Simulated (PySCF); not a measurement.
# What ωB97X and PBE0 cost for C4H5BNa

C4H5BNa has 11 atoms, and is taken here with a charge of +1 and with spin multiplicity 1. An NMR calculation at the PBE0/pcSseg-1 level (126 basis functions) took 11 s in PySCF, on 1 thread of an Intel Xeon Platinum 8259CL (Cascade Lake).

Neighbour distances include: Na–C 2.72 to 2.81 Å, Na–B 2.95 Å, C–C 1.36 to 1.51 Å, B–C 1.58 Å. NMR calculation, run with PySCF 2.14.0 (with in-house routines). Settings: pcSseg-1 (126 functions); density fitting. PBE0 took 11 s on 1 thread of an Intel Xeon Platinum 8259CL (Cascade Lake). Result: mean C shielding 31.2 ppm, mean H shielding 24.04 ppm, HOMO–LUMO gap 4.28 eV.

The geometry is the same as above. Single point, run with PySCF 2.14.0 (with in-house routines). Settings: def2-TZVP (217 functions); density fitting. ωB97X-D3(BJ) took 14 s on 1 thread of an Intel Xeon Platinum 8259CL (Cascade Lake). Result: energy −342.50345 hartree, HOMO–LUMO gap 8.73 eV.

Each time is the wall time of a single run on a host shared with other jobs, which makes it rough. The results hold for the settings shown, and need not be converged.
